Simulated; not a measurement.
SrWN3 at 2 levels of theory: results, times and hardware

The system is a crystal of composition SrWN3. A relaxation of cell and atoms at the r²SCAN+rVV10 level (10 atoms, 6×6×6 k mesh) finished in 60 s, on 4 threads of an Intel Xeon Platinum 8488C (Sapphire Rapids).

Starting cell: 10 atoms, space group R-3, edges of 6.170 Å, angles of 53.1°, 13.91 Å³ per atom. Relaxation of cell and atoms, computed with an electronic-structure code. Settings: plane waves to 500 eV with PAW; a 6×6×6 k mesh; no spin polarisation. r²SCAN+rVV10 took 60 s on 4 threads of an Intel Xeon Platinum 8488C (Sapphire Rapids). Result: relaxed volume 14.07 Å³/atom, no gap.

Starting cell: 10 atoms, space group R-3, edges of 6.253 Å, angles of 53°, 14.47 Å³ per atom. Relaxation of cell and atoms, computed with an electronic-structure code. Settings: plane waves to 420 eV with PAW; a 4×4×4 k mesh; no spin polarisation. PBEsol took 11 s on 4 threads of an Intel Xeon Platinum 8488C (Sapphire Rapids). Result: relaxed volume 13.91 Å³/atom, no gap.

The r²SCAN+rVV10 run was launched with:
    dft run input.yaml --threads 4 --pin off --max-ram 4608MiB --backend cpu --events-out ev --progress --plain --runs-dir out

Times are wall-clock times, each measured once on a shared host, where other jobs can slow it. The program was a development build of December 2026, and later builds may differ in speed. The results hold for the settings shown, and need not be converged.
